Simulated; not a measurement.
Timings for Co36F: LDA, r²SCAN and more

The system is a supercell of composition Co36F. A run at the r²SCAN level (37 atoms, 2×2×2 k mesh) took 2.2 min, on one NVIDIA H100 GPU and 2 threads of an AMD EPYC 7R13 (Zen 3). Every run below took under five minutes.

Cell: 37 atoms, edges of 7.477, 7.477 and 8.065 Å, angles of 90°, 90° and 120°, 10.55 Å³ per atom. Single points with forces, computed with an electronic-structure code. Settings: a 2×2×2 k mesh; spin-polarised. Each one ran with one NVIDIA H100 GPU and 2 threads of an AMD EPYC 7R13 (Zen 3).

Method  Basis                         Gap (eV)  Largest force (eV/Å)  Net moment (μB)  Wall time
LDA     PAW (an earlier set), 420 eV  none      0.083                 56.12            26 s
PBEsol  PAW (an earlier set), 420 eV  none      0.038                 57.88            26 s
r²SCAN  PAW (an earlier set), 500 eV  none      –                     61.73            2.2 min

No ratio to LDA is drawn for r²SCAN, since the runs differ in settings.

Times are wall-clock times, each measured once on a host shared with other jobs, which makes it rough. Other jobs may have used the GPU too. The times of the program are those of a development build of December 2026. With spin, its times can include a search for a lower state. The 2×2×2 mesh is coarse, and a denser one would cost more. Some runs may not have reached the lowest state. The results hold for the settings shown, and need not be converged.
